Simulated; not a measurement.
# What PBE and CCSD(T) cost for C3H7CuS

C3H7CuS has 12 atoms, and is taken here as neutral and with spin multiplicity 1. A run at the CCSD(T)/def2-TZVP level (217 basis functions) took 1.9 min, on 4 threads of an Arm Neoverse V1, building on an earlier run.

Neighbour distances include: Cu–S 2.13 Å, Cu–C 2.04 Å, C–S 1.84 Å, C–C 1.39 Å. Single points, run with an electronic-structure code. Settings: no search from other starts. Each run used 4 threads of an Arm Neoverse V1.

| Method | Basis | Energy (hartree) | Correlation energy (hartree) | HOMO–LUMO gap (eV) | Wall time | Notes |
| --- | --- | --- | --- | --- | --- | --- |
| PBE-D4 | def2-TZVP (217 functions) | −2156.76224 | – | 2.25 | 2.4 s | started from an earlier run |
| r²SCAN-D4 | def2-TZVP (217 functions) | −2157.22094 | – | 2.51 | 4.9 s | started from an earlier run |
| HF | 6-31G (81 functions) | −2153.74182 | – | 9.60 | 0.55 s |  |
| B3LYP-D4 | def2-TZVP (217 functions) | −2157.41279 | – | 3.53 | 3.6 s | started from an earlier run |
| CAM-B3LYP-D4 | def2-TZVP (217 functions) | −2157.36935 | – | 6.14 | 4.2 s | started from an earlier run |
| ωB97M-V | def2-TZVP (217 functions) | −2157.13530 | – | 7.91 | 11 s | started from an earlier run |
| RPA@PBE | def2-TZVP (217 functions) | −2155.80039 | −1.71387 | – | 5.5 s | 17 frozen orbitals; started from an earlier run |
| CCSD(T) | def2-TZVP (217 functions) | −2155.36377 | −1.18348 | – | 1.9 min | 17 frozen orbitals; started from an earlier run |

No ratio to PBE-D4/def2-TZVP is drawn for the higher levels, because of a start from an earlier run.

The CCSD(T)/def2-TZVP run was launched with `dft run in.yaml --threads 4 --pin off --events-out ev --progress --plain --max-ram 4787MiB`.

Each time is the wall time of a single run on a host shared with other jobs, which makes it rough. The program was a development build of December 2026, and later builds may differ in speed. The results hold for the settings shown, and need not be converged.
